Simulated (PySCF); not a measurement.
Timings for DyNH3: revPBE, PBE0 and more

DyNH3 has 5 atoms, and is taken here with a charge of +3 and with spin multiplicity 1. A run at the PBE0 level (62 basis functions) finished in 5.7 s in PySCF, on 2 threads of an Intel Xeon at 2.5 GHz (Skylake/Cascade Lake), building on an earlier run. Every run below took under ten seconds.

Neighbour distances: Dy–N 2.32 Å, N–H 1.06 Å. Single points with forces, computed with PySCF 2.14.0. Settings: Dy lcecp-1-SVP with ECP55, N def2-SVP, H def2-SVP (62 functions); density fitting; 9 f electrons in the core, outside the multiplicity; started from an earlier run. Each run used 2 threads of an Intel Xeon at 2.5 GHz (Skylake/Cascade Lake).

Method     Energy (hartree)  HOMO–LUMO gap (eV)  Wall time
revPBE     −92.28727         5.03                7.1 s
HF         −91.58618         14.45               2.4 s
CAM-B3LYP  −92.20224         9.92                8.0 s
PBE0       −92.19540         7.50                5.7 s

No ratio to revPBE is drawn for CAM-B3LYP or PBE0, because of a start from an earlier run.

The PBE0 run was launched with:
    OMP_NUM_THREADS=2 python run.py

Times are wall-clock times, each measured once on a shared host, where other jobs can slow it. The results hold for the settings shown, and need not be converged.
